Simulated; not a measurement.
# How long does r²SCAN take for CH4FNSi?

CH4FNSi (SMILES [CH]=[NH+][SiH2]F) has 8 atoms, and is taken here with a charge of +1 and with spin multiplicity 2. A run at the r²SCAN-D4/def2-SVP level (80 basis functions) finished in 0.94 s, on 2 threads of an Intel Xeon 6975P-C (Granite Rapids). Every run below took under ten seconds.

Neighbour distances include: Si–F 1.58 Å, Si–N 1.96 Å, C–N 1.23 Å, Si–H 1.44 Å. Single points, computed with an electronic-structure code. Settings: unrestricted. Each run used 2 threads of an Intel Xeon 6975P-C (Granite Rapids).

| Method | Basis | Energy (hartree) | Wall time | Notes |
| --- | --- | --- | --- | --- |
| r²SCAN-D4 | def2-SVP (80 functions) | −483.92918 | 0.94 s | no search from other starts |
| HF | STO-3G (28 functions) | −476.88496 | 0.10 s |  |

No ratio is drawn from the two times, since the runs differ in settings. ⟨S²⟩ of the unrestricted determinant reaches 0.90, against 0.75 for a pure spin state.

The r²SCAN-D4/def2-SVP run was launched with `dft run input.yaml --threads 2 --pin off --max-ram 4350MiB --events-out events.jsonl --progress --plain --runs-dir runs`.

Each time is the wall time of a single run on a host shared with other jobs, which makes it rough. The program was a development build of December 2026, and later builds may differ in speed. Unless noted, its times include a search for a lower state from other starts. Results belong to these settings; their convergence is not shown here.
